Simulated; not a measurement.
# What PBE and CCSDT(Q) cost for BPHS

BPHS has 4 atoms, and is taken here as neutral and with spin multiplicity 6, which need not be its ground state. A run at the CCSDT(Q)/cc-pVDZ level (55 basis functions) took 97 s, on 1 thread of an Arm Neoverse V1. Every run below took under five minutes.

Neighbour distances: P–S 1.97 Å, B–P 1.84 Å, B–H 1.19 Å. Single points, run with an electronic-structure code. Settings: cc-pVDZ (55 functions). Hardware for each run: 1 thread of an Arm Neoverse V1.

| Method | Energy (hartree) | Correlation energy (hartree) | Dipole (D) | Wall time | Notes |
| --- | --- | --- | --- | --- | --- |
| PBE | −764.31726 | – | – | 14 s | unrestricted |
| r²SCAN | −764.62680 | – | 4.14 | 24 s | unrestricted; also forces |
| HF | −763.29081 | – | – | 2.3 s | unrestricted |
| B3LYP | −764.71624 | – | – | 7.5 s | unrestricted |
| r²SCAN0 | −764.61875 | – | – | 10 s | unrestricted |
| ωB97X-V | −764.54373 | – | – | 16 s | unrestricted |
| B2PLYP | −764.37619 | – | – | 4.9 s | 11 frozen orbitals; unrestricted |
| MP2 | −763.53498 | −0.25584 | – | 0.51 s | 11 frozen orbitals; restricted open-shell; no search from other starts |
| RPA@PBE | −763.73515 | −0.48276 | – | 19 s | 11 frozen orbitals; unrestricted |
| CCSD(T) | −763.58837 | −0.29756 | – | 26 s | 11 frozen orbitals; unrestricted; also forces |
| CCSDT(Q) | −763.59073 | −0.29991 | – | 97 s | 11 frozen orbitals; unrestricted |

No ratio to PBE is drawn for the higher levels, because of different settings or searches for a lower state. CCSDT(Q) lies 2.36 millihartree below CCSD(T).

The CCSDT(Q) run was launched with `dft run in.yaml --threads 1 --pin off --events-out ev --progress --plain --max-ram 2393MiB`.

Each time is the wall time of a single run on a shared host, where other jobs can slow it. The program was a development build of December 2026, and later builds may differ in speed. Unless noted, its times include a search for a lower state from other starts. The results hold for the settings shown, and need not be converged.
